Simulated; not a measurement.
La15ZrO24 at 3 levels of theory: results, times and hardware

The system is a supercell of composition La15ZrO24 with a charge of +1 per cell. A run at the HSE06 level (40 atoms, 1×1×1 shifted k mesh) needed 57 s, on 8 threads of an AMD EPYC 9R45 (Zen 5), building on an earlier run.

Cell: 40 atoms, edges of 7.881, 7.881 and 12.376 Å, angles of 90°, 90° and 120°, 16.64 Å³ per atom. Single points with forces, computed with an electronic-structure code. Settings: a 1×1×1 shifted k mesh; no spin polarisation. Hardware for each run: 8 threads of an AMD EPYC 9R45 (Zen 5).

Method  Basis                         Gap (eV)  Largest force (eV/Å)  Wall time  Notes
PBE     PAW (an earlier set), 550 eV  3.88      0.034                 6.4 s
r²SCAN  PAW (an earlier set), 500 eV  4.26      0.140                 7.4 s
HSE06   PAW (an earlier set), 420 eV  5.35      0.304                 57 s       started from an earlier run; also populations and analysis of states

No ratio to PBE is drawn for r²SCAN or HSE06, since the runs differ in settings.

The HSE06 run was launched with:
    dft run input.yaml --threads 8 --pin off --max-ram 19783MiB --backend cpu --events-out ev --progress --plain --runs-dir out

Each time is the wall time of a single run on a host shared with other jobs, which makes it rough. The program was a development build of December 2026, and later builds may differ in speed. Gaps lie between the cell's highest filled and lowest empty level on the k mesh. The 1×1×1 mesh is coarse, and a denser one would cost more. Results belong to these settings; their convergence is not shown here.
